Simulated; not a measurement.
# What PBE and PBE0 cost for Li6Te2

Li6Te2 has 8 atoms, and is taken here with a charge of −1 and with spin multiplicity 2. A run at the PBE0-D4/def2-TZVPD level (220 basis functions) finished in 7.0 s, on 4 threads of an Intel Xeon Platinum 8581C (Emerald Rapids), building on an earlier run.

Neighbour distances: Li–Te 2.57 to 2.78 Å, Li–Li 2.61 to 3.14 Å. Single points, computed with an electronic-structure code. Settings: def2-TZVPD (220 functions); unrestricted; no search from other starts; core potential; started from an earlier run. Each run used 4 threads of an Intel Xeon Platinum 8581C (Emerald Rapids).
- PBE-D4: 3.2 s; energy −581.33668 hartree
- PBE0-D4: 7.0 s; energy −581.40507 hartree

No cost ratio is given, because of a start from an earlier run. The highest filled level lies above zero in at least one run, where the extra charge is then held only by the finite basis.

The PBE0-D4 run was launched with `dft run in.yaml --threads 4 --pin off --events-out ev --progress --plain --max-ram 3916MiB`.

Each time is the wall time of a single run on a shared host, where other jobs can slow it. The program was a development build of December 2026, and later builds may differ in speed. The results hold for the settings shown, and need not be converged.
